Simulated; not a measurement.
# The cost of calculations on CH6AlBOS

CH6AlBOS has 11 atoms, and is taken here as neutral and with spin multiplicity 1. A run at the CCSD(T)/def2-TZVPP level (261 basis functions) needed 75 s, on 4 threads of a virtual AMD Turin.

Neighbour distances include: Al–S 2.23 Å, Al–B 2.11 Å, C–O 1.49 Å, B–O 1.69 Å. Single points, run with an electronic-structure code. Each one ran with 4 threads of a virtual AMD Turin.

| Method | Basis | Energy (hartree) | Correlation energy (hartree) | HOMO–LUMO gap (eV) | Dipole (D) | Wall time | Notes |
| --- | --- | --- | --- | --- | --- | --- | --- |
| BLYP-D4 | def2-TZVPP (261 functions) | −782.44770 | – | 3.69 | – | 2.1 s |  |
| revPBE-D4 | def2-TZVPP (261 functions) | −782.33856 | – | 3.72 | – | 2.6 s |  |
| B97M-V | def2-TZVPP (261 functions) | −782.31359 | – | 4.06 | – | 7.0 s |  |
| r²SCAN-D4 | def2-TZVPP (261 functions) | −782.34964 | – | 4.13 | 2.27 | 3.7 s | also forces |
| HSE06-D4 | def2-TZVPP (261 functions) | −782.04791 | – | 4.80 | – | 3.1 s |  |
| PBE0-D4 | def2-TZVPP (261 functions) | −782.06972 | – | 5.56 | – | 3.0 s |  |
| ωB97X-V | def2-TZVPP (261 functions) | −782.33995 | – | 9.76 | – | 6.0 s |  |
| PBE-QIDH | def2-TZVPP (261 functions) | −781.86652 | – | – | – | 4.7 s | 13 frozen orbitals |
| MP2 | def2-QZVPP (491 functions) | −781.28266 | −0.83870 | – | – | 20 s | 13 frozen orbitals |
| RPA@PBE | def2-TZVPP (261 functions) | −781.68039 | −1.32167 | – | – | 4.6 s | 13 frozen orbitals |
| CCSD(T) | def2-TZVPP (261 functions) | −781.28582 | −0.86624 | – | – | 75 s | 13 frozen orbitals |

With matching settings and hardware, PBE-QIDH/def2-TZVPP took about 2.2 times as long as BLYP-D4/def2-TZVPP, RPA@PBE/def2-TZVPP about 2.2 times and CCSD(T)/def2-TZVPP about 35 times. No ratio to BLYP-D4/def2-TZVPP is drawn for r²SCAN-D4/def2-TZVPP or MP2/def2-QZVPP, since the runs differ in settings.

Times are wall-clock times, each measured once on a host shared with other jobs, which makes it rough. The times of the program are those of a development build of December 2026. Unless noted, its times include a search for a lower state from other starts. Results belong to these settings; their convergence is not shown here.
